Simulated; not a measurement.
# How long does CCSD(T) take for B2H4Br2?

B2H4Br2 has 8 atoms, and is taken here as neutral and with spin multiplicity 1. A run at the CCSD(T)/def2-SVP level (112 basis functions) finished in 16 s, on 2 threads of an Arm Neoverse V1. Every run below took under a minute.

Neighbour distances: B–Br 1.94 to 2.07 Å, B–B 2.01 Å, B–H 1.20 to 1.33 Å. Single points, computed with an electronic-structure code. Each run used 2 threads of an Arm Neoverse V1.

| Method | Basis | Energy (hartree) | Correlation energy (hartree) | HOMO–LUMO gap (eV) | Dipole (D) | Wall time | Notes |
| --- | --- | --- | --- | --- | --- | --- | --- |
| PBE0 | def2-TZVPD (224 functions) | −5199.80133 | – | 7.63 | 1.49 | 12 s | also forces |
| MP2 | def2-TZVPP (214 functions) | −5197.36983 | −0.80389 | – | – | 6.0 s | 20 frozen orbitals |
| CCSD(T) | def2-SVP (112 functions) | −5196.59774 | −0.71691 | – | – | 16 s | 20 frozen orbitals |

No ratio to PBE0/def2-TZVPD is drawn for MP2/def2-TZVPP or CCSD(T)/def2-SVP, since the runs differ in settings.

The CCSD(T)/def2-SVP run was launched with `dft run input.yaml --threads 2 --pin off --max-ram 5220MiB --events-out events.jsonl --progress --plain --runs-dir runs`.

Times are wall-clock times, each measured once on a host shared with other jobs, which makes it rough. The program was a development build of December 2026, and later builds may differ in speed. Unless noted, its times include a search for a lower state from other starts. Results belong to these settings; their convergence is not shown here.
